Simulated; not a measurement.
C2H4ClSi: results and run times by method

C2H4ClSi has 8 atoms, and is taken here with a charge of −1 and with spin multiplicity 1. A run at the r²SCAN-D4/def2-SVPD level (123 basis functions) finished in 1.8 s, on 2 threads of an Arm Neoverse V2. Every run below took under ten seconds.

Neighbour distances include: Si–Cl 2.44 Å, Si–C 1.85 to 1.92 Å, C–C 1.33 Å, Si–H 1.47 Å. Single points, run with an electronic-structure code. Each one ran with 2 threads of an Arm Neoverse V2.

Method     Basis                      Energy (hartree)  Wall time  Notes
r²SCAN-D4  def2-SVPD (123 functions)  −827.93531        1.8 s      no search from other starts
HF         STO-3G (32 functions)      −817.12562        0.10 s

No cost ratio is given, since the runs differ in settings.

The r²SCAN-D4/def2-SVPD run was launched with:
    dft run input.yaml --threads 2 --pin off --max-ram 4350MiB --events-out events.jsonl --progress --plain --runs-dir runs

Each time is the wall time of a single run on a host shared with other jobs, which makes it rough. The times of the program are those of a development build of December 2026. Unless noted, its times include a search for a lower state from other starts. The results hold for the settings shown, and need not be converged.
